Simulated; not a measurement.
# The cost of calculations on CH4BN

CH4BN has 7 atoms, and is taken here as neutral and with spin multiplicity 1. A run at the CCSD(T)/def2-TZVPP level (149 basis functions) finished in 15 s, on 2 threads of an Arm Neoverse V1.

Neighbour distances include: C–N 1.34 Å, B–N 1.44 Å, N–H 1.02 Å, C–H 1.11 Å. Single points, run with an electronic-structure code. Settings: def2-TZVPP (149 functions). Each run used 2 threads of an Arm Neoverse V1.

| Method | Energy (hartree) | Correlation energy (hartree) | HOMO–LUMO gap (eV) | Wall time | Notes |
| --- | --- | --- | --- | --- | --- |
| PBE-D4 | −119.90195 | – | – | 1.2 s |  |
| r²SCAN-D4 | −119.99035 | – | – | 2.6 s |  |
| B3LYP-D4 | −120.08825 | – | – | 1.6 s |  |
| PBE0-D4 | −119.91734 | – | 4.10 | 1.6 s |  |
| ωB97M-V | −120.01603 | – | – | 5.0 s |  |
| CCSD(T) | −119.80672 | −0.49885 | – | 15 s | 3 frozen orbitals |

At the same numerical settings on the same kind of machine, r²SCAN-D4 took about 2.1 times as long as PBE-D4, ωB97M-V about 4.1 times and CCSD(T) about 12 times.

The CCSD(T) run was launched with `dft run in.yaml --threads 2 --pin off --events-out ev --progress --plain --max-ram 4352MiB`.

Times are wall-clock times, each measured once on a host shared with other jobs, which makes it rough. The times of the program are those of a development build of December 2026. Unless noted, its times include a search for a lower state from other starts. The results hold for the settings shown, and need not be converged.
